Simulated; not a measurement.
# CH4Si2 at 6 levels of theory: results, times and hardware

CH4Si2 (SMILES [SiH2]=C=[SiH2]) has 7 atoms, and is taken here as neutral and with spin multiplicity 1. A run at the CCSD(T)/def2-TZVPP level (171 basis functions) needed 17 s, on 2 threads of an Arm Neoverse V2. Every run below took under a minute.

Neighbour distances: Si–C 1.67 Å, Si–H 1.48 Å. Single points, computed with an electronic-structure code. Settings: def2-TZVPP (171 functions). Each run used 2 threads of an Arm Neoverse V2.
- PBE-D4: 1.4 s; energy −619.05851 hartree
- r²SCAN-D4: 3.2 s; energy −619.32987 hartree
- B3LYP-D4: 1.9 s; energy −619.46522 hartree
- PBE0-D4: 2.1 s; energy −619.11252 hartree, HOMO–LUMO gap 5.11 eV
- ωB97M-V: 7.0 s; energy −619.33876 hartree
- CCSD(T) (11 frozen orbitals): 17 s; energy −618.42347 hartree, correlation energy −0.45470 hartree

On like hardware and at like settings, r²SCAN-D4 took about 2.4 times as long as PBE-D4, ωB97M-V about 5.2 times and CCSD(T) about 13 times.

The CCSD(T) run was launched with `dft run in.yaml --threads 2 --pin off --events-out ev --progress --plain --max-ram 4352MiB`.

Each time is the wall time of a single run on a host shared with other jobs, which makes it rough. The program was a development build of December 2026, and later builds may differ in speed. Unless noted, its times include a search for a lower state from other starts. The results hold for the settings shown, and need not be converged.
